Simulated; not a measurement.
BHOClF2 at 7 levels of theory: results, times and hardware

BHOClF2 (SMILES FB(F)Cl.[OH-]) has 6 atoms, and is taken here with a charge of −1 and with spin multiplicity 1. A run at the RPA@PBE/def2-TZVP level (167 basis functions) took 20 s, on 1 thread of an Intel Xeon at 2.5 GHz (Skylake/Cascade Lake). Every run below took under a minute.

Neighbour distances: B–Cl 1.74 Å, B–F 1.31 Å, O–H 0.96 Å. No bond of normal length joins HO and BClF2, which come within 2.70 Å. Single points, run with an electronic-structure code. Settings: def2-TZVP (167 functions). Each one ran with 1 thread of an Intel Xeon at 2.5 GHz (Skylake/Cascade Lake).

Method        Energy (hartree)  Correlation energy (hartree)  Wall time  Notes
PBE-D4        −760.34312        –                             11 s
RPBE-D4       −760.76828        –                             7.5 s
B97M-V        −760.62402        –                             25 s
HF            −758.74890        –                             3.9 s
B3LYP-D3(BJ)  −760.85897        –                             7.8 s
MP2           −759.78886        −1.03996                      7.8 s      9 frozen orbitals
RPA@PBE       −760.26710        −1.59942                      20 s       9 frozen orbitals

On like hardware and at like settings, MP2 took about as long as B3LYP-D3(BJ). No ratio to B3LYP-D3(BJ) is drawn for RPA@PBE, because of searches for a lower state.

The RPA@PBE run was launched with:
    dft run in.yaml --threads 1 --pin off --max-ram 2610MiB --events-out events.jsonl --progress --plain --runs-dir runs

Each time is the wall time of a single run on a shared host, where other jobs can slow it. The times of the program are those of a development build of December 2026. Unless noted, its times include a search for a lower state from other starts. Results belong to these settings; their convergence is not shown here.
